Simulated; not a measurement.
What PBE and HSE06 cost for TiIn26P27

The system is a supercell of composition TiIn26P27. A run at the HSE06 level (54 atoms, 1×1×1 shifted k mesh) took 3.1 min, on one NVIDIA H100 GPU and 2 threads of an AMD EPYC 7R13 (Zen 3), building on an earlier run. Every run below took under five minutes.

Cell: 54 atoms, edges of 12.533 Å, angles of 60°, 25.78 Å³ per atom. Single points with forces, computed with an electronic-structure code. Settings: spin-polarised; total moment held. Each one ran with one NVIDIA H100 GPU and 2 threads of an AMD EPYC 7R13 (Zen 3).

Method  Basis                         k mesh         Gap (eV)  Largest force (eV/Å)  Net moment (μB)  Wall time  Notes
PBE     PAW (an earlier set), 420 eV  2×2×2 shifted  0.04      0.003                 1.00             32 s       started from an earlier run; also populations, field gradients and analysis of states
r²SCAN  PAW (an earlier set), 500 eV  2×2×2 shifted  0.36      0.274                 1.00             26 s
HSE06   PAW (an earlier set), 420 eV  1×1×1 shifted  –         0.405                 –                3.1 min    started from an earlier run; also populations, field gradients and analysis of states

No ratio to PBE is drawn for r²SCAN or HSE06, since the runs differ in settings. At one k point in this cell, the results of HSE06 may be off.

Times are wall-clock times, each measured once on a shared host, where other jobs can slow it. Other jobs may have used the GPU too. The program was a development build of December 2026, and later builds may differ in speed. With spin, its times can include a search for a lower state. Gaps lie between the cell's highest filled and lowest empty level on the k mesh. Some runs may not have reached the lowest state. Results belong to these settings; their convergence is not shown here.
